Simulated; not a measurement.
# Ba3Mg3NbI at 2 levels of theory: results, times and hardware

The system is a crystal of composition Ba3Mg3NbI. A run at the r²SCAN level (8 atoms, 8×8×2 k mesh) needed 1.7 min, on 1 thread of an Arm Neoverse V2. Every run below took under five minutes.

Cell: 8 atoms, space group P4mm, edges of 3.893, 3.893 and 18.083 Å, angles of 90°, 34.26 Å³ per atom. Single points with forces and stress, computed with an electronic-structure code. Settings: no spin polarisation. Each run used 1 thread of an Arm Neoverse V2.

| Method | Basis | k mesh | Gap (eV) | Pressure (GPa) | Largest force (eV/Å) | Wall time |
| --- | --- | --- | --- | --- | --- | --- |
| PBE | PAW, 420 eV | 6×6×2 | none | 0.0 | 0.039 | 32 s |
| r²SCAN | PAW, 500 eV | 8×8×2 | none | −0.1 | 0.086 | 1.7 min |

No cost ratio is given, since the runs differ in settings.

The r²SCAN run was launched with `dft run input.yaml --threads 1 --pin off --max-ram 2560MiB --backend cpu --events-out ev --progress --plain --runs-dir out`.

Each time is the wall time of a single run on a host shared with other jobs, which makes it rough. The program was a development build of December 2026, and later builds may differ in speed. Results belong to these settings; their convergence is not shown here.
